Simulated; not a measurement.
How long does CCSD(T) take for C5H8ClCuN2?

C5H8ClCuN2 (SMILES Cn1ccn(C)[c+]1[Cu-][Cl]) has 17 atoms, and is taken here as neutral and with spin multiplicity 1. A run at the CCSD(T)/def2-TZVPP level (435 basis functions) needed 25 s, on one NVIDIA H100 GPU and 4 threads of an AMD EPYC 7R13 (Zen 3). Every run below took under a minute.

Neighbour distances include: Cu–Cl 2.10 Å, Cu–C 1.89 Å, C–N 1.35 to 1.44 Å, C–C 1.35 Å. Single points, run with an electronic-structure code. Hardware for each run: one NVIDIA H100 GPU and 4 threads of an AMD EPYC 7R13 (Zen 3).

Method        Basis                       Energy (hartree)  Correlation energy (hartree)  HOMO–LUMO gap (eV)  Dipole (D)  Wall time  Notes
BLYP-D4       def2-TZVPP (435 functions)  −2405.79494       –                             3.51                –           2.3 s
revPBE-D4     def2-TZVPP (435 functions)  −2405.56860       –                             3.53                –           2.5 s
B97M-V        def2-TZVPP (435 functions)  −2405.31688       –                             3.94                –           3.6 s
r²SCAN-D4     def2-TZVPP (435 functions)  −2405.57690       –                             3.86                10.03       3.0 s      also forces
CAM-B3LYP-D4  def2-TZVPP (435 functions)  −2405.76115       –                             8.23                –           2.9 s
HSE06-D4      def2-TZVPP (435 functions)  −2405.01463       –                             5.03                –           2.9 s
PBE0-D4       def2-TZVPP (435 functions)  −2405.04322       –                             5.80                –           2.5 s
PBE-QIDH      def2-TZVPP (435 functions)  −2404.64341       –                             –                   –           3.2 s      21 frozen orbitals
MP2           def2-QZVPP (809 functions)  −2403.66388       −2.08886                      –                   –           6.5 s      21 frozen orbitals
RPA@PBE       def2-TZVPP (435 functions)  −2404.28525       −2.90783                      –                   –           4.8 s      21 frozen orbitals
CCSD(T)       def2-TZVPP (435 functions)  −2403.52477       −2.01618                      –                   –           25 s       21 frozen orbitals

No ratio to BLYP-D4/def2-TZVPP is drawn for the higher levels, because of different settings or a GPU on a shared host.

The CCSD(T)/def2-TZVPP run was launched with:
    dft run in.yaml --threads 4 --pin off --events-out ev --progress --plain --max-ram 41984MiB --backend cuda --devices 0, --max-vram 37GiB

Each time is the wall time of a single run on a shared host, where other jobs can slow it. Other jobs may have used the GPU too. The program was a development build of December 2026, and later builds may differ in speed. Unless noted, its times include a search for a lower state from other starts. The results hold for the settings shown, and need not be converged.
